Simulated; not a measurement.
Al3P3H6Cl6: results and run times by method

Al3P3H6Cl6 has 18 atoms, and is taken here as neutral and with spin multiplicity 3, which need not be its ground state. A run at the PBE0-D4/def2-SVP level (246 basis functions) needed 84 s, on 4 threads of an Arm Neoverse V1. Every run below took under five minutes.

Neighbour distances: Al–Cl 2.12 to 2.14 Å, Al–P 2.41 to 2.42 Å, P–H 1.43 Å. Single points, run with an electronic-structure code. Settings: def2-SVP (246 functions); unrestricted; no search from other starts. Hardware for each run: 4 threads of an Arm Neoverse V1.

Method     Energy (hartree)  Wall time  Notes
PBE-D4     −4513.14525       29 s       started from an earlier run
r²SCAN-D4  −4514.84036       2.1 min    started from an earlier run
PBE0-D4    −4513.52640       84 s

No ratio to PBE-D4 is drawn for r²SCAN-D4 or PBE0-D4, because of different settings or a start from an earlier run.

The PBE0-D4 run was launched with:
    dft run in.yaml --threads 4 --pin off --events-out ev --progress --plain --max-ram 6963MiB

Times are wall-clock times, each measured once on a host shared with other jobs, which makes it rough. The program was a development build of December 2026, and later builds may differ in speed. Results belong to these settings; their convergence is not shown here.
